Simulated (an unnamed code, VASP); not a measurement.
# What PBE and G₀W₀@PBE cost for YPO4

The system is a crystal of composition YPO4. A run at the G₀W₀@PBE level (12 atoms, 4×4×4 k mesh) finished in 5.6 min in the unnamed code, on 8 threads of an AMD EPYC (Zen 3).

Cell: 12 atoms, space group I4_1/amd, edges of 5.736 Å, angles of 106°, 106° and 116.6°, 11.97 Å³ per atom. Single points, run with the unnamed code. Settings: no spin polarisation. Each one ran with 8 threads of an AMD EPYC (Zen 3).

| Method | Basis | k mesh | Gap (eV) | Pressure (GPa) | Largest force (eV/Å) | Wall time | Notes |
| --- | --- | --- | --- | --- | --- | --- | --- |
| PBE | PAW, 420 eV | 6×6×6 | 5.96 | 5.0 | 0.554 | 8.3 s | also forces, stress and bands on a path |
| r²SCAN | PAW, 500 eV | 6×6×6 | 6.59 | 0.0 | 0.000 | 10 s | also forces, stress and bands on a path |
| HSE06 | PAW, 420 eV | 4×4×4 | 7.87 | −0.7 | 0.172 | 2.3 min | also forces, stress, bands on a path and fields on a grid |
| PBE0 | PAW, 420 eV | 4×4×4 | 8.65 | −0.8 | 0.174 | 2.3 min | also forces, stress and bands on a path |
| G₀W₀@PBE | PAW, 420 eV | 4×4×4 | 8.50 | – | – | 5.6 min | 428 empty bands; screening to 120 eV; contour deformation |

No ratio to PBE is drawn for the higher levels, since the runs differ in settings. The 8.50 eV of G₀W₀@PBE is a quasiparticle gap; its starting point has 6.00 eV.

Starting cell: 12 atoms, space group I4_1/amd, edges of 5.728 Å, angles of 106.1°, 106.1° and 116.5°, 11.91 Å³ per atom. Relaxation of cell and atoms, computed with VASP 6.6.1. Settings: plane waves to 600 eV with PAW (O, P, Y_sv); a 6×6×6 k mesh; no spin polarisation. Result: relaxed volume 11.91 Å³/atom, gap 6.62 eV.

The G₀W₀@PBE run was launched with `dft run input.yaml --threads 8 --pin off --max-ram 20275MiB --backend cpu --events-out ev --progress --plain --runs-dir out`.

Each time is the wall time of a single run on a shared host, where other jobs can slow it. The unnamed code was a development build of December 2026, and later builds may differ in speed. Gaps are read on the k mesh, which can miss the band edges. Results belong to these settings; their convergence is not shown here.
